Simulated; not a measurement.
# BN2H6OCl at 2 levels of theory: results, times and hardware

BN2H6OCl has 11 atoms, and is taken here as neutral and with spin multiplicity 1. A geometry optimisation at the B3LYP/6-31G* level (91 basis functions) needed 63 s, on 2 threads of an Intel Xeon Platinum 8488C (Sapphire Rapids). Every run below took under five minutes.

Neighbour distances at the start: B–Cl 1.81 Å, B–N 1.40 to 1.49 Å, O–H 0.97 to 0.99 Å, N–H 1.01 Å. No bond of normal length joins BN2H4Cl and H2O, which come within 2.26 Å. Geometry optimisation, computed with an electronic-structure code. Settings: 6-31G* (91 functions). B3LYP took 63 s on 2 threads of an Intel Xeon Platinum 8488C (Sapphire Rapids). Result: energy −673.50872 hartree, dipole 1.74 D.

Neighbour distances at the start: B–Cl 1.85 Å, B–N 1.41 to 1.44 Å, O–H 0.98 to 0.99 Å, N–H 1.02 Å. No bond of normal length joins BN2H4Cl and H2O, which come within 2.07 Å. Geometry optimisation, run with an electronic-structure code. Settings: def2-SVP (104 functions). revPBE-D4 took 38 s on 2 threads of an Intel Xeon Platinum 8259CL (Cascade Lake). Result: energy −673.08967 hartree, dipole 2.89 D.

The B3LYP/6-31G* run was launched with `dft run input.yaml --threads 2 --pin off --max-ram 3072MiB --backend cpu --events-out ev --progress --plain --runs-dir out`.

Each time is the wall time of a single run on a host shared with other jobs, which makes it rough. The program was a development build of December 2026, and later builds may differ in speed. Unless noted, its times include a search for a lower state from other starts. Results belong to these settings; their convergence is not shown here.
